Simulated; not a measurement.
# Timings for B64P64H: PBE, HSE06 and more

The system is a supercell of composition B64P64H with a charge of +1 per cell. A run at the HSE06 level (129 atoms, 1×1×1 shifted k mesh) took 41 s, on one NVIDIA H100 GPU and 4 threads of an AMD EPYC 7R13 (Zen 3), building on an earlier run. Every run below took under a minute.

Cell: 129 atoms, edges of 12.864 Å, angles of 60°, 11.67 Å³ per atom. Single points with forces, computed with an electronic-structure code. Settings: no spin polarisation. Hardware for each run: one NVIDIA H100 GPU and 4 threads of an AMD EPYC 7R13 (Zen 3).
- PBE (plane waves to 420 eV with PAW (an earlier set); 2×2×2 shifted mesh; started from an earlier run; also populations and analysis of states): 13 s; gap 1.00 eV, largest force 0.095 eV/Å
- r²SCAN (plane waves to 500 eV with PAW (an earlier set); 2×2×2 shifted mesh): 11 s; gap 1.17 eV, largest force 0.355 eV/Å
- HSE06 (plane waves to 420 eV with PAW (an earlier set); 1×1×1 shifted mesh; started from an earlier run; also populations and analysis of states): 41 s; gap 1.77 eV, largest force 0.370 eV/Å

No ratio to PBE is drawn for r²SCAN or HSE06, since the runs differ in settings.

Times are wall-clock times, each measured once on a host shared with other jobs, which makes it rough. Other jobs may have used the GPU too. The times of the program are those of a development build of December 2026. Gaps lie between the cell's highest filled and lowest empty level on the k mesh. Results belong to these settings; their convergence is not shown here.
